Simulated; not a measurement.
# CH5NTe at 2 levels of theory: results, times and hardware

CH5NTe (SMILES C[TeH]=N) has 8 atoms, and is taken here as neutral and with spin multiplicity 1. A run at the r²SCAN-D4/def2-SVP level (79 basis functions) needed 2.4 s, on 1 thread of an Arm Neoverse V1. Every run below took under ten seconds.

Neighbour distances include: N–Te 1.89 Å, C–Te 2.14 Å, Te–H 1.71 Å, N–H 1.02 Å. Single points, run with an electronic-structure code. Each one ran with 1 thread of an Arm Neoverse V1.
- r²SCAN-D4 (def2-SVP, 79 functions; no search from other starts; core potential): 2.4 s; energy −363.74421 hartree
- HF (STO-3G, 42 functions): 0.50 s; energy −6640.99275 hartree

No ratio is drawn from the two times, since the runs differ in settings.

The r²SCAN-D4/def2-SVP run was launched with `dft run input.yaml --threads 1 --pin off --max-ram 2610MiB --events-out events.jsonl --progress --plain --runs-dir runs`.

Each time is the wall time of a single run on a host shared with other jobs, which makes it rough. The program was a development build of December 2026, and later builds may differ in speed. Unless noted, its times include a search for a lower state from other starts. Results belong to these settings; their convergence is not shown here.
